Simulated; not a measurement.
What PBE and CCSD(T) cost for C2H5LiS

C2H5LiS has 9 atoms, and is taken here as neutral and with spin multiplicity 1. A run at the CCSD(T)/def2-TZVPP level (193 basis functions) needed 73 s, on 2 threads of an Intel Xeon Platinum 8175M (Skylake). Every run below took under five minutes.

Neighbour distances: C–S 1.83 Å, Li–S 2.13 Å, C–C 1.52 Å, C–H 1.09 to 1.10 Å. Single points, computed with an electronic-structure code. Settings: def2-TZVPP (193 functions). Hardware for each run: 2 threads of an Intel Xeon Platinum 8175M (Skylake).

Method     Energy (hartree)  Correlation energy (hartree)  HOMO–LUMO gap (eV)  Wall time  Notes
PBE-D4     −484.69983        –                             –                   4.2 s
r²SCAN-D4  −484.92191        –                             –                   8.0 s
B3LYP-D4   −485.04546        –                             –                   5.5 s
PBE0-D4    −484.75173        –                             3.85                6.5 s
ωB97M-V    −484.92555        –                             –                   15 s
CCSD(T)    −484.33731        −0.64086                      –                   73 s       7 frozen orbitals

With matching settings and hardware, r²SCAN-D4 took about 1.9 times as long as PBE-D4, ωB97M-V about 3.6 times and CCSD(T) about 17 times. No ratio to PBE-D4 is drawn for PBE0-D4, because of possibly different loads on the hosts.

The CCSD(T) run was launched with:
    dft run in.yaml --threads 2 --pin off --events-out ev --progress --plain --max-ram 4352MiB

Each time is the wall time of a single run on a host shared with other jobs, which makes it rough. The program was a development build of December 2026, and later builds may differ in speed. Unless noted, its times include a search for a lower state from other starts. Results belong to these settings; their convergence is not shown here.
